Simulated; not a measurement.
Timings for CH6Sn2: HF and r²SCAN

CH6Sn2 (SMILES [CH3][Sn][SnH3]) has 9 atoms, and is taken here as neutral and with spin multiplicity 3, which need not be its ground state. A run at the r²SCAN-D4/def2-SVP level (96 basis functions) finished in 6.3 s, on 1 thread of an Arm Neoverse V1. Every run below took under ten seconds.

Neighbour distances: Sn–Sn 2.81 Å, Sn–C 2.26 Å, Sn–H 1.72 to 1.74 Å, C–H 1.08 to 1.09 Å. Single points, run with an electronic-structure code. Settings: unrestricted. Each one ran with 1 thread of an Arm Neoverse V1.

Method     Basis                    Energy (hartree)  Wall time  Notes
r²SCAN-D4  def2-SVP (96 functions)  −470.33924        6.3 s      no search from other starts; core potential
HF         STO-3G (65 functions)    −11967.47515      2.8 s

No ratio is drawn from the two times, since the runs differ in settings.

The r²SCAN-D4/def2-SVP run was launched with:
    dft run input.yaml --threads 1 --pin off --max-ram 2610MiB --events-out events.jsonl --progress --plain --runs-dir runs

Times are wall-clock times, each measured once on a shared host, where other jobs can slow it. The times of the program are those of a development build of December 2026. Unless noted, its times include a search for a lower state from other starts. The results hold for the settings shown, and need not be converged.
